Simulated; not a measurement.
# The cost of calculations on TeSe3

The system is a crystal of composition TeSe3. A run at the r²SCAN level (4 atoms, 8×8×8 k mesh) finished in 52 s, on 1 thread of an Arm Neoverse V1. Every run below took under five minutes.

Cell: 4 atoms, space group Cmmm, edges of 5.071, 5.071 and 4.142 Å, angles of 90°, 90° and 109.6°, 25.09 Å³ per atom. Single points with forces and stress, computed with an electronic-structure code. Settings: an 8×8×8 k mesh; no spin polarisation. Each one ran with 1 thread of an Arm Neoverse V1.

| Method | Basis | Gap (eV) | Pressure (GPa) | Largest force (eV/Å) | Wall time | Notes |
| --- | --- | --- | --- | --- | --- | --- |
| PBE | PAW, 420 eV | none | 0.0 | 0.001 | 1.7 min | also bands on a path, DOS, Bader charges, populations and fields on a grid |
| r²SCAN | PAW, 500 eV | none | −1.1 | 0.082 | 52 s |  |

No ratio is drawn from the two times, since the runs differ in settings.

The r²SCAN run was launched with `dft run input.yaml --threads 1 --pin off --max-ram 2560MiB --backend cpu --events-out ev --progress --plain --runs-dir out`.

Times are wall-clock times, each measured once on a host shared with other jobs, which makes it rough. The times of the program are those of a development build of December 2026. The results hold for the settings shown, and need not be converged.
